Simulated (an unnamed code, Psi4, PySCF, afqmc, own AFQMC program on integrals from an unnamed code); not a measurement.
CH3O at 20 levels of theory: results, times and hardware

CH3O has 5 atoms, and is taken here as neutral and with spin multiplicity 2. A run at the CCSDT(Q)/cc-pVTZ level (102 basis functions) finished in 19 s in the unnamed code, on one NVIDIA H100 GPU and 5 threads of an AMD EPYC 7R13 (Zen 3).

Neighbour distances: C–O 1.39 Å, C–H 1.10 Å. Single points, run with the unnamed code.

Method    Basis                    Energy (hartree)  Correlation energy (hartree)  Wall time  Hardware                                            Notes
PBE       cc-pVQZ (200 functions)  −114.96658        –                             5.5 s      1 × NVIDIA H100 + 5 threads, AMD EPYC 7R13 (Zen 3)  unrestricted
r²SCAN    cc-pVQZ (200 functions)  −115.04152        –                             7.0 s      1 × NVIDIA H100 + 5 threads, AMD EPYC 7R13 (Zen 3)  unrestricted
HF        cc-pVQZ (200 functions)  −114.47494        –                             6.5 s      1 thread, AMD EPYC 7R13 (Zen 3)                     unrestricted
B3LYP     cc-pVQZ (200 functions)  −115.10941        –                             12 s       1 × NVIDIA H100 + 5 threads, AMD EPYC 7R13 (Zen 3)  unrestricted
PBE0      cc-pVQZ (200 functions)  −114.97285        –                             14 s       1 × NVIDIA H100 + 5 threads, AMD EPYC 7R13 (Zen 3)  unrestricted
ωB97M-V   cc-pVQZ (200 functions)  −115.05170        –                             9.0 s      1 × NVIDIA H100 + 5 threads, AMD EPYC 7R13 (Zen 3)  unrestricted
PBE-QIDH  cc-pVQZ (200 functions)  −114.96218        –                             9.0 s      1 × NVIDIA H100 + 5 threads, AMD EPYC 7R13 (Zen 3)  2 frozen orbitals; unrestricted
RPA@PBE   cc-pVQZ (200 functions)  −115.13630        −0.69415                      6.5 s      1 × NVIDIA H100 + 5 threads, AMD EPYC 7R13 (Zen 3)  2 frozen orbitals; unrestricted
CCSD(T)   cc-pVQZ (200 functions)  −114.91006        −0.43512                      10 s       1 × NVIDIA H100 + 5 threads, AMD EPYC 7R13 (Zen 3)  2 frozen orbitals; unrestricted
CCSDT(Q)  cc-pVTZ (102 functions)  −114.87590        −0.40972                      19 s       1 × NVIDIA H100 + 5 threads, AMD EPYC 7R13 (Zen 3)  2 frozen orbitals; unrestricted
CCSDTQ    6-31G* (36 functions)    −114.72236        −0.30199                      49 s       1 × NVIDIA H100 + 5 threads, AMD EPYC 7R13 (Zen 3)  2 frozen orbitals; unrestricted
full CI   STO-3G (13 functions)    −113.05031        –                             0.76 s     1 thread, AMD EPYC 7R13 (Zen 3)                     2 frozen orbitals; restricted open-shell

No ratio to PBE/cc-pVQZ is drawn for the higher levels, because of different hardware or settings or searches for a lower state.

Another geometry was used too. Neighbour distances: C–O 1.35 Å, C–H 1.11 to 1.12 Å. Single points, run with PySCF 2.14.0 (with in-house routines). Settings: unrestricted.

Method         Basis                            Energy (hartree)  Correlation energy (hartree)  Dipole (D)  Hardware                                        Notes
PBE-D3(BJ)     ma-def2-TZVP (88 functions)      −114.96459        –                             2.15        1 thread, Intel Xeon Platinum 8375C (Ice Lake)  density fitting
r²SCAN-D3(BJ)  ma-def2-TZVP (88 functions)      −115.03747        –                             2.06        1 thread, Intel Xeon Platinum 8375C (Ice Lake)  density fitting
HF             jun-cc-pV(T+d)Z (120 functions)  −114.46642        –                             1.85        1 thread, AMD EPYC 9R45 (Zen 5)                 density fitting
HSE06          ma-def2-TZVP (88 functions)      −114.97971        –                             2.06        1 thread, Intel Xeon Platinum 8375C (Ice Lake)  density fitting
MP2            jun-cc-pV(T+d)Z (120 functions)  −114.83822        −0.37176                      –           1 thread, AMD EPYC 9R45 (Zen 5)                 2 frozen orbitals
CCSD(T)        jun-cc-pV(T+d)Z (120 functions)  −114.87944        −0.41298                      –           1 thread, AMD EPYC 9R45 (Zen 5)                 2 frozen orbitals

MP2/jun-cc-pV(T+d)Z gives 90 % of the correlation energy of CCSD(T)/jun-cc-pV(T+d)Z.

Another geometry was used too. Neighbour distances: C–O 1.36 Å, C–H 1.10 Å. Single points, computed with afqmc (an in-house AFQMC program). Settings: unrestricted; 13 correlated electrons; integrals made beforehand.

Method    Basis                    Energy (hartree)  Hardware                                            Notes
AFQMC/HF  cc-pVDZ (43 functions)   −114.75444        1 thread, Intel Xeon 6975P-C (Granite Rapids)       phaseless, with the HF trial state; statistical error 1.77 millihartree
AFQMC/HF  cc-pVQZ (200 functions)  −114.90924        1 × NVIDIA H100 + 2 threads, AMD EPYC 7R13 (Zen 3)  phaseless, with the HF trial state; statistical error 1.05 millihartree

Another geometry was used too. Neighbour distances: C–O 1.36 Å, C–H 1.10 to 1.11 Å. Single points, computed with Psi4 1.11. Settings: unrestricted.

Method      Basis                       Energy (hartree)  Correlation energy (hartree)  Dipole (D)  Hardware                                               Notes
TPSSh       def2-TZVPP (104 functions)  −115.10585        –                             2.00        1 thread, Intel Xeon Platinum 8488C (Sapphire Rapids)
DSD-PBEP86  def2-TZVPP (104 functions)  −114.90644        –                             –           1 thread, Intel Xeon Platinum 8488C (Sapphire Rapids)  2 frozen orbitals; density fitting for correlation
MP2         aug-pcseg-1 (73 functions)  −114.76896        −0.30454                      –           1 thread, Intel Xeon Platinum 8259CL (Cascade Lake)    no frozen orbitals; sfX2C; Cholesky decomposition
MP3         def2-TZVPP (104 functions)  −114.86122        −0.39055                      –           1 thread, Intel Xeon Platinum 8488C (Sapphire Rapids)  2 frozen orbitals

No ratio to TPSSh/def2-TZVPP is drawn for DSD-PBEP86/def2-TZVPP, MP2/aug-pcseg-1 or MP3/def2-TZVPP, since the runs differ in hardware or settings.

The CCSDT(Q)/cc-pVTZ run was launched with:
    dft run in.yaml --threads 5 --pin off --events-out ev --progress --plain --max-ram 130560MiB --backend cuda --devices 0, --max-vram 75GiB

Each time is the wall time of a single run on a shared host, where other jobs can slow it. Other jobs may have used the GPU too. The times of the unnamed code are those of a development build of December 2026. Unless noted, its times include a search for a lower state from other starts. The results hold for the settings shown, and need not be converged.
